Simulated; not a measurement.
# InSiNH5 at 2 levels of theory: results, times and hardware

InSiNH5 has 8 atoms, and is taken here with a charge of +1 and with spin multiplicity 1. A run at the r²SCAN-D4/def2-SVP level (83 basis functions) finished in 1.1 s, on 1 thread of an Intel Xeon 6975P-C (Granite Rapids). Every run below took under ten seconds.

Neighbour distances: In–N 2.54 Å, Si–N 1.64 Å, Si–H 1.45 Å, N–H 1.02 Å. No bond of normal length joins InSiNH3, H and H, which come within 0.82 Å. Single points, run with an electronic-structure code. Hardware for each run: 1 thread of an Intel Xeon 6975P-C (Granite Rapids).
- r²SCAN-D4 (def2-SVP, 83 functions; no search from other starts; core potential): 1.1 s; energy −536.99771 hartree, HOMO–LUMO gap 4.30 eV
- HF (STO-3G, 46 functions): 0.36 s; energy −6024.89892 hartree

No ratio is drawn from the two times, since the runs differ in settings.

The r²SCAN-D4/def2-SVP run was launched with `dft run input.yaml --threads 1 --pin off --max-ram 2610MiB --events-out events.jsonl --progress --plain --runs-dir runs`.

Times are wall-clock times, each measured once on a host shared with other jobs, which makes it rough. The program was a development build of December 2026, and later builds may differ in speed. Unless noted, its times include a search for a lower state from other starts. The results hold for the settings shown, and need not be converged.
